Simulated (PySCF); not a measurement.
# C6H6O3: results and run times by method

C6H6O3 (SMILES COc1ccc(=O)oc1) has 15 atoms, and is taken here as neutral and with spin multiplicity 1. A TDDFT calculation at the PBE0/def2-SVPD level (237 basis functions) needed 48 s in PySCF, on 1 thread of an Arm Neoverse V1. Every run below took under a minute.

Neighbour distances: C–O 1.21 to 1.41 Å, C–C 1.35 to 1.45 Å, C–H 1.08 to 1.09 Å. TDDFT calculations with polarisability, run with PySCF 2.14.0 (with in-house routines). Settings: density fitting. Each run used 1 thread of an Arm Neoverse V1.
- LDA (def2-SVPD, 237 functions; 1 singlet and 5 triplets): 31 s; lowest singlet excitation 3.66 eV, HOMO–LUMO gap 2.86 eV
- B3LYP (MINI, 51 functions; 1 singlet and 5 triplets; Tamm–Dancoff; also fields on a grid): 8.6 s; lowest singlet excitation 3.88 eV, HOMO–LUMO gap 4.20 eV
- PBE0 (def2-SVPD, 237 functions; 6 singlets and 2 triplets; also fields on a grid): 48 s; lowest singlet excitation 4.12 eV, HOMO–LUMO gap 4.80 eV

No ratio to LDA/def2-SVPD is drawn for B3LYP/MINI or PBE0/def2-SVPD, since the runs differ in settings.

Times are wall-clock times, each measured once on a shared host, where other jobs can slow it. Results belong to these settings; their convergence is not shown here.
